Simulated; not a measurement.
# AlSiH2ClF: results and run times by method

AlSiH2ClF (SMILES [F][Al]([SiH2])[Cl]) has 6 atoms, and is taken here as neutral and with spin multiplicity 2. A run at the CCSD(T)/def2-SVP level (78 basis functions) needed 6.0 s, on 1 thread of an Intel Xeon 6975P-C (Granite Rapids). Every run below took under a minute.

Neighbour distances: Al–Cl 2.09 Å, Al–Si 2.36 Å, Al–F 1.66 Å, Si–H 1.49 Å. Single points, computed with an electronic-structure code. Settings: unrestricted. Each one ran with 1 thread of an Intel Xeon 6975P-C (Granite Rapids).
- PBE0 (def2-TZVPD, 190 functions; also forces): 10 s; energy −1092.86911 hartree, dipole 2.11 D
- MP2 (def2-TZVPP, 185 functions; 16 frozen orbitals): 4.8 s; energy −1091.76580 hartree, correlation energy −0.61092 hartree
- CCSD(T) (def2-SVP, 78 functions; 16 frozen orbitals): 6.0 s; energy −1091.18341 hartree, correlation energy −0.50325 hartree

No ratio to PBE0/def2-TZVPD is drawn for MP2/def2-TZVPP or CCSD(T)/def2-SVP, since the runs differ in settings.

Another geometry was used too. Neighbour distances: Al–Cl 2.04 Å, Al–Si 2.37 Å, Al–F 1.67 Å, Si–H 1.47 to 1.48 Å. Single point, computed with an electronic-structure code. Settings: def2-SVP (78 functions); unrestricted; no search from other starts. r²SCAN-D4 took 2.6 s on 1 thread of an Intel Xeon 6975P-C (Granite Rapids). Result: energy −1092.75696 hartree.

The CCSD(T)/def2-SVP run was launched with `dft run input.yaml --threads 1 --pin off --max-ram 2610MiB --events-out events.jsonl --progress --plain --runs-dir runs`.

Each time is the wall time of a single run on a host shared with other jobs, which makes it rough. The program was a development build of December 2026, and later builds may differ in speed. Unless noted, its times include a search for a lower state from other starts. Results belong to these settings; their convergence is not shown here.
